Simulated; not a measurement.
# GeSi2NH: results and run times by method

GeSi2NH has 5 atoms, and is taken here as neutral and with spin multiplicity 1. A run at the CCSD(T)/def2-TZVP level (159 basis functions) needed 22 s, on 2 threads of an Intel Xeon Platinum 8375C (Ice Lake).

Neighbour distances: Ge–Si 2.55 Å, Ge–N 2.26 Å, Si–N 1.68 Å, Ge–H 1.60 Å. Single points, computed with an electronic-structure code. Each run used 2 threads of an Intel Xeon Platinum 8375C (Ice Lake).
- PBE0 (def2-TZVPD, 186 functions; also forces): 5.1 s; energy −2710.78188 hartree, HOMO–LUMO gap 3.03 eV, dipole 0.76 D
- CCSD(T) (def2-TZVP, 159 functions; 20 frozen orbitals): 22 s; energy −2708.94697 hartree, correlation energy −0.69173 hartree

No ratio is drawn from the two times, since the runs differ in settings.

Another geometry was used too. Neighbour distances: Ge–Si 2.51 Å, Ge–N 2.37 Å, Si–N 1.67 Å, Ge–H 1.74 Å. Single point, computed with an electronic-structure code. Settings: def2-SVP (87 functions); no search from other starts. r²SCAN-D4 took 1.3 s on 2 threads of an Intel Xeon Platinum 8375C (Ice Lake). Result: energy −2710.72421 hartree, HOMO–LUMO gap 1.81 eV.

The CCSD(T)/def2-TZVP run was launched with `dft run input.yaml --threads 2 --pin off --max-ram 4350MiB --events-out events.jsonl --progress --plain --runs-dir runs`.

Times are wall-clock times, each measured once on a shared host, where other jobs can slow it. The times of the program are those of a development build of December 2026. Unless noted, its times include a search for a lower state from other starts. Results belong to these settings; their convergence is not shown here.
